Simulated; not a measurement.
# What PBEsol and HSE06 cost for Cd31BiTe32

The system is a supercell of composition Cd31BiTe32 with a charge of +1 per cell. A run at the HSE06 level (64 atoms, 1×1×1 shifted k mesh) finished in 72 s, on one NVIDIA GB200 GPU and 8 threads of an Arm Neoverse V2. Every run below took under five minutes.

Cell: 64 atoms, edges of 12.979 Å, angles of 90°, 34.16 Å³ per atom. Single point with forces, populations and analysis of states, run with an electronic-structure code. Settings: plane waves to 420 eV with PAW; a 1×1×1 shifted k mesh; no spin polarisation; symmetry off. HSE06 took 72 s on one NVIDIA GB200 GPU and 8 threads of an Arm Neoverse V2. Result: gap 2.40 eV, largest force 0.124 eV/Å.

Starting cell: 64 atoms, edges of 12.979 Å, angles of 90°, 34.16 Å³ per atom. Its atoms' positions may differ from those above. Relaxation of the atoms, run with an electronic-structure code. Further output: populations. Settings: plane waves to 420 eV with PAW; a 1×1×1 shifted k mesh; no spin polarisation; symmetry off. PBEsol took 7.9 s on one NVIDIA GB200 GPU and 8 threads of an Arm Neoverse V2. Result: gap 1.70 eV.

The HSE06 run was launched with `dft run in.yaml --threads 8 --pin off --max-ram 118750MiB --runs-dir r --events-out ev --progress --plain --backend cuda --devices 0, --max-vram 170GiB`.

Each time is the wall time of a single run on a shared host, where other jobs can slow it. Other jobs may have used the GPU too. The program was a development build of December 2026, and later builds may differ in speed. Gaps lie between the cell's highest filled and lowest empty level on the k mesh. Results belong to these settings; their convergence is not shown here.
